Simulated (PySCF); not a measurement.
# C3H6O2S2Si: results and run times by method

C3H6O2S2Si (SMILES O=CO[SiH]1SCCS1) has 14 atoms, and is taken here as neutral and with spin multiplicity 1. An NMR calculation at the PBE0/pcSseg-1 level (187 basis functions) needed 64 s in PySCF, on 1 thread of an AMD EPYC. Every run below took under five minutes.

Neighbour distances include: Si–S 2.12 to 2.13 Å, Si–O 1.72 Å, C–S 1.83 Å, C–O 1.20 to 1.33 Å. NMR calculations, computed with PySCF 2.14.0 (with in-house routines). Settings: pcSseg-1 (187 functions); density fitting. Each one ran with 1 thread of an AMD EPYC.
- PBE0 (also field gradients): 64 s; mean C shielding 102.0 ppm, mean H shielding 27.08 ppm, HOMO–LUMO gap 6.78 eV
- WP04: 58 s; mean C shielding 87.6 ppm, mean H shielding 27.55 ppm, HOMO–LUMO gap 5.64 eV

No ratio is drawn from the two times, since the runs differ in settings.

Times are wall-clock times, each measured once on a host shared with other jobs, which makes it rough. Results belong to these settings; their convergence is not shown here.
